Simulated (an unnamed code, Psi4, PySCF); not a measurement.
# Timings for C3H2O3: PBE, CCSD(T) and more

C3H2O3 (SMILES O=c1occo1) has 8 atoms, and is taken here as neutral and with spin multiplicity 1. A run at the CCSD(T)/def2-TZVPP level (214 basis functions) needed 70 s in the unnamed code, on 4 threads of an Arm Neoverse V2.

Neighbour distances: C–O 1.18 to 1.37 Å, C–C 1.32 Å, C–H 1.08 Å. Single points, computed with the unnamed code. Hardware for each run: 4 threads of an Arm Neoverse V2.

| Method | Basis | Energy (hartree) | Correlation energy (hartree) | HOMO–LUMO gap (eV) | Dipole (D) | Wall time | Notes |
| --- | --- | --- | --- | --- | --- | --- | --- |
| LDA | def2-TZVPP (214 functions) | −338.69319 | – | 5.05 | – | 0.70 s |  |
| revPBE-D4 | def2-TZVPP (214 functions) | −341.24360 | – | 5.11 | – | 1.2 s |  |
| B97M-V | def2-TZVPP (214 functions) | −341.25429 | – | 5.61 | – | 5.5 s |  |
| r²SCAN-D4 | def2-TZVPP (214 functions) | −341.14920 | – | 5.53 | 4.53 | 2.8 s | also forces |
| HSE06-D4 | def2-TZVPP (214 functions) | −340.93570 | – | 6.54 | – | 1.8 s |  |
| PBE0-D4 | def2-TZVPP (214 functions) | −340.95160 | – | 7.33 | – | 1.4 s |  |
| r²SCAN0-D4 | def2-TZVPP (214 functions) | −341.09411 | – | 7.62 | – | 2.4 s |  |
| PBE-QIDH | def2-TZVPP (214 functions) | −340.88884 | – | – | – | 3.1 s | 6 frozen orbitals |
| MP2 | def2-QZVPP (402 functions) | −340.72309 | −1.22805 | – | – | 11 s | 6 frozen orbitals |
| RPA@PBE | def2-TZVPP (214 functions) | −341.14658 | −1.74022 | – | – | 3.7 s | 6 frozen orbitals |
| CCSD(T) | def2-TZVPP (214 functions) | −340.68184 | −1.20173 | – | – | 70 s | 6 frozen orbitals |

At the same numerical settings on the same kind of machine, PBE-QIDH/def2-TZVPP took about 2.6 times as long as revPBE-D4/def2-TZVPP, RPA@PBE/def2-TZVPP about 3.1 times and CCSD(T)/def2-TZVPP about 58 times. No ratio to revPBE-D4/def2-TZVPP is drawn for r²SCAN-D4/def2-TZVPP or MP2/def2-QZVPP, since the runs differ in settings.

Neighbour distances: C–O 1.18 to 1.37 Å, C–C 1.32 Å, C–H 1.08 Å. Single points, computed with Psi4 1.11. Settings: 6-31G* (88 functions).

| Method | Energy (hartree) | Correlation energy (hartree) | HOMO–LUMO gap (eV) | Dipole (D) | Hardware | Notes |
| --- | --- | --- | --- | --- | --- | --- |
| PBE | −340.80080 | – | 5.19 | 4.33 | 1 thread, Intel Xeon 6975P-C (Granite Rapids) | also forces |
| TPSS | −341.21502 | – | 5.40 | 4.43 | 1 thread, Intel Xeon Platinum 8488C (Sapphire Rapids) |  |
| HF | −339.33492 | – | 14.49 | 5.24 | 1 thread, Intel Xeon Platinum 8259CL (Cascade Lake) | also forces |
| PBE0 | −340.80087 | – | 7.51 | 4.61 | 1 thread, Intel Xeon Platinum 8488C (Sapphire Rapids) |  |
| B2PLYP | −340.85060 | – | – | – | 1 thread, Intel Xeon Platinum 8488C (Sapphire Rapids) | 6 frozen orbitals; density fitting for correlation |
| MP2 | −340.22170 | −0.88678 | – | – | 1 thread, Intel Xeon Platinum 8259CL (Cascade Lake) | 6 frozen orbitals |
| MP3 | −340.22576 | −0.89084 | – | – | 1 thread, AMD EPYC 7R43 (Zen 3) | 6 frozen orbitals |
| CCSD(T) | −340.27203 | −0.93712 | – | – | 1 thread, Intel Xeon 6975P-C (Granite Rapids) | 6 frozen orbitals |

MP2 gives 95 % of the correlation energy of CCSD(T).

Neighbour distances at the start: C–O 1.20 to 1.38 Å, C–C 1.35 Å, C–H 1.09 Å. Geometry optimisations, computed with the unnamed code.

| Method | Basis | Energy (hartree) | Dipole (D) | Wall time | Hardware | Notes |
| --- | --- | --- | --- | --- | --- | --- |
| PBE-D4 | def2-SVP (94 functions) | −340.56772 | 4.25 | 2.8 s | 4 threads, Intel Xeon Platinum 8488C (Sapphire Rapids) |  |
| r²SCAN-D4 | def2-TZVPP (214 functions) | −341.14955 | 4.51 | 49 s | 4 threads, Intel Xeon at 2.5 GHz (Skylake/Cascade Lake) |  |
| PBE0-D4 | def2-TZVPP (214 functions) | −340.95160 | 4.60 | 17 s | 4 threads, Arm Neoverse V2 |  |
| B2PLYP | def2-TZVPP (214 functions) | −341.07833 | – | 3.4 min | 4 threads, Intel Xeon at 2.5 GHz (Skylake/Cascade Lake) | 6 frozen orbitals |

No ratio to PBE-D4/def2-SVP is drawn for r²SCAN-D4/def2-TZVPP, PBE0-D4/def2-TZVPP or B2PLYP/def2-TZVPP, since the runs differ in hardware and settings.

Another geometry was used too. Neighbour distances: C–O 1.18 to 1.37 Å, C–C 1.33 Å, C–H 1.09 Å. Single points, computed with PySCF 2.14.0 (with in-house routines). Settings: def2-TZVP (198 functions); density fitting. Each one ran with 1 thread of an Intel Xeon 6985P-C.

| Method | Energy (hartree) | HOMO–LUMO gap (eV) | Dipole (D) |
| --- | --- | --- | --- |
| PBE-D3(BJ) | −340.95734 | 5.02 | 4.39 |
| r²SCAN-D3(BJ) | −341.14806 | 5.46 | 4.52 |
| HF | −339.47792 | 13.80 | 5.05 |
| PBE0-D3(BJ) | −340.95020 | 7.24 | 4.58 |

The CCSD(T)/def2-TZVPP run was launched with `dft run in.yaml --threads 4 --pin off --events-out ev --progress --plain --max-ram 10444MiB`.

Times are wall-clock times, each measured once on a shared host, where other jobs can slow it. The times of the unnamed code are those of a development build of December 2026. Unless noted, its times include a search for a lower state from other starts. The results hold for the settings shown, and need not be converged.
